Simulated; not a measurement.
# Timings for CNSeSn: r²SCAN, CCSD(T) and more

CNSeSn (SMILES N#C[Se]#[Sn]) has 4 atoms, and is taken here as neutral and with spin multiplicity 2. A run at the CCSD(T)/def2-SVP level (86 basis functions) needed 59 s, on 1 thread of an Intel Xeon at 2.5 GHz (Skylake/Cascade Lake). Every run below took under five minutes.

Neighbour distances: Sn–Se 2.60 Å, C–Se 1.84 Å, C–N 1.17 Å. Single points, computed with an electronic-structure code. Settings: unrestricted; core potential. Each one ran with 1 thread of an Intel Xeon at 2.5 GHz (Skylake/Cascade Lake).

| Method | Basis | Energy (hartree) | Correlation energy (hartree) | Dipole (D) | Wall time | Notes |
| --- | --- | --- | --- | --- | --- | --- |
| PBE0 | def2-TZVPD (187 functions) | −2708.35774 | – | 5.08 | 68 s | also forces |
| MP2 | def2-TZVPP (160 functions) | −2706.44794 | −0.88426 | – | 98 s | 15 frozen orbitals |
| CCSD(T) | def2-SVP (86 functions) | −2705.76574 | −0.61683 | – | 59 s | 15 frozen orbitals |

No ratio to PBE0/def2-TZVPD is drawn for MP2/def2-TZVPP or CCSD(T)/def2-SVP, since the runs differ in settings.

Another geometry was used too. Neighbour distances: Sn–Se 2.52 Å, C–Se 1.83 Å, C–N 1.15 Å. Single point, run with an electronic-structure code. Settings: def2-SVP (86 functions); unrestricted; no search from other starts; core potential. r²SCAN-D4 took 7.5 s on 1 thread of an Intel Xeon at 2.5 GHz (Skylake/Cascade Lake). Result: energy −2708.35743 hartree.

The CCSD(T)/def2-SVP run was launched with `dft run input.yaml --threads 1 --pin off --max-ram 2610MiB --events-out events.jsonl --progress --plain --runs-dir runs`.

Times are wall-clock times, each measured once on a shared host, where other jobs can slow it. The program was a development build of December 2026, and later builds may differ in speed. Unless noted, its times include a search for a lower state from other starts. The results hold for the settings shown, and need not be converged.
